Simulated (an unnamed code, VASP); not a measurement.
# Timings for Cu4Sn3: r²SCAN

The system is a crystal of composition Cu4Sn3. A run at the r²SCAN level (14 atoms, 6×6×6 k mesh) took 57 s in the unnamed code, on 1 thread of an Intel Xeon 6975P-C (Granite Rapids).

Starting cell: 14 atoms, space group I-43d, edges of 6.946 Å, angles of 109.5°, 18.42 Å³ per atom. Relaxation of cell and atoms, computed with VASP 6.6.1. Settings: plane waves to 600 eV with PAW (Cu, Sn_d); a 3×3×3 k mesh; no spin polarisation; PBE. Result: relaxed volume 18.28 Å³/atom, no gap.

Another cell: 14 atoms, space group I-43d, edges of 6.921 Å, angles of 109.5°, 18.23 Å³ per atom. Single point with forces and stress, computed with the unnamed code. Settings: plane waves to 500 eV with PAW; a 6×6×6 k mesh; no spin polarisation. r²SCAN took 57 s on 1 thread of an Intel Xeon 6975P-C (Granite Rapids). Result: no gap, pressure −3.2 GPa, largest force 0.104 eV/Å.

The r²SCAN run was launched with `dft run input.yaml --threads 1 --pin off --max-ram 2560MiB --backend cpu --events-out ev --progress --plain --runs-dir out`.

Times are wall-clock times, each measured once on a host shared with other jobs, which makes it rough. The times of the unnamed code are those of a development build of December 2026. The results hold for the settings shown, and need not be converged.
